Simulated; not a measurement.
# Timings for CH2AlNO: r²SCANh and BHLYP

CH2AlNO (SMILES N=[C]1[O][AlH]1) has 6 atoms, and is taken here as neutral and with spin multiplicity 1. A geometry optimisation at the BHLYP/6-31G* level (68 basis functions) took 21 s, on 1 thread of an Intel Xeon 6975P-C (Granite Rapids). Every run below took under a minute.

Neighbour distances at the start include: Al–O 1.94 Å, Al–C 2.01 Å, C–O 1.24 Å, C–N 1.23 Å. Geometry optimisations, run with an electronic-structure code. Each one ran with 1 thread of an Intel Xeon 6975P-C (Granite Rapids).
- BHLYP (6-31G*, 68 functions): 21 s; energy −411.55716 hartree, dipole 5.05 D
- r²SCANh (6-31G, 44 functions; no search from other starts): 16 s; energy −411.44193 hartree, dipole 4.70 D

No ratio is drawn from the two times, since the runs differ in settings.

The BHLYP/6-31G* run was launched with `dft run input.yaml --threads 1 --pin off --max-ram 2048MiB --backend cpu --events-out ev --progress --plain --runs-dir out`.

Each time is the wall time of a single run on a shared host, where other jobs can slow it. The times of the program are those of a development build of December 2026. Unless noted, its times include a search for a lower state from other starts. Results belong to these settings; their convergence is not shown here.
